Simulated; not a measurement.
NbI5 at 2 levels of theory: results, times and hardware

The system is a periodic cell of composition NbI5. A run at the r²SCAN level (12 atoms, 5×5×3 k mesh) finished in 12 min, on 1 thread of an Arm Neoverse N1.

Cell: 12 atoms, space group P-1, edges of 6.977, 7.591 and 10.322 Å, angles of 109.1°, 90.9° and 116.2°, 37.95 Å³ per atom. Single points with forces and stress, computed with an electronic-structure code. Settings: no spin polarisation.

Method  Basis        k mesh  Gap (eV)  Pressure (GPa)  Largest force (eV/Å)  Wall time  Hardware                                              Notes
PBE     PAW, 420 eV  4×4×2   0.73      1.8             0.236                 26 s       4 threads, Intel Xeon Platinum 8259CL (Cascade Lake)
r²SCAN  PAW, 500 eV  5×5×3   0.91      1.5             0.186                 12 min     1 thread, Arm Neoverse N1                             also populations and field gradients

No cost ratio is given, since the runs differ in hardware and settings.

The r²SCAN run was launched with:
    dft run input.yaml --threads 1 --pin off --max-ram 3072MiB --backend cpu --events-out ev --progress --plain --runs-dir out

Times are wall-clock times, each measured once on a shared host, where other jobs can slow it. The times of the program are those of a development build of December 2026. Gaps are read on the k mesh, which can miss the band edges. Results belong to these settings; their convergence is not shown here.
